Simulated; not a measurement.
# Si27C26As at 3 levels of theory: results, times and hardware

The system is a supercell of composition Si27C26As with a charge of −1 per cell. A run at the HSE06 level (54 atoms, 1×1×1 shifted k mesh) finished in 57 s, on 8 threads of an Intel Xeon Platinum 8259CL (Cascade Lake), building on an earlier run.

Cell: 54 atoms, edges of 9.291 Å, angles of 60°, 10.50 Å³ per atom. Single points with forces, run with an electronic-structure code. Settings: no spin polarisation. Each run used 8 threads of an Intel Xeon Platinum 8259CL (Cascade Lake).

| Method | Basis | k mesh | Gap (eV) | Largest force (eV/Å) | Wall time | Notes |
| --- | --- | --- | --- | --- | --- | --- |
| PBE | PAW (an earlier set), 420 eV | 2×2×2 shifted | 0.26 | 0.020 | 9.5 s | started from an earlier run; also populations and analysis of states |
| r²SCAN | PAW (an earlier set), 500 eV | 2×2×2 shifted | 0.29 | 0.228 | 21 s |  |
| HSE06 | PAW (an earlier set), 420 eV | 1×1×1 shifted | – | 0.781 | 57 s | started from an earlier run; also populations and analysis of states |

No ratio to PBE is drawn for r²SCAN or HSE06, since the runs differ in settings. At one k point in this cell, the results of HSE06 may be off.

The HSE06 run was launched with `dft run input.yaml --threads 8 --pin off --max-ram 18841MiB --backend cpu --events-out ev --progress --plain --runs-dir out`.

Each time is the wall time of a single run on a shared host, where other jobs can slow it. The program was a development build of December 2026, and later builds may differ in speed. Gaps lie between the cell's highest filled and lowest empty level on the k mesh. The 1×1×1 mesh is coarse, and a denser one would cost more. The results hold for the settings shown, and need not be converged.
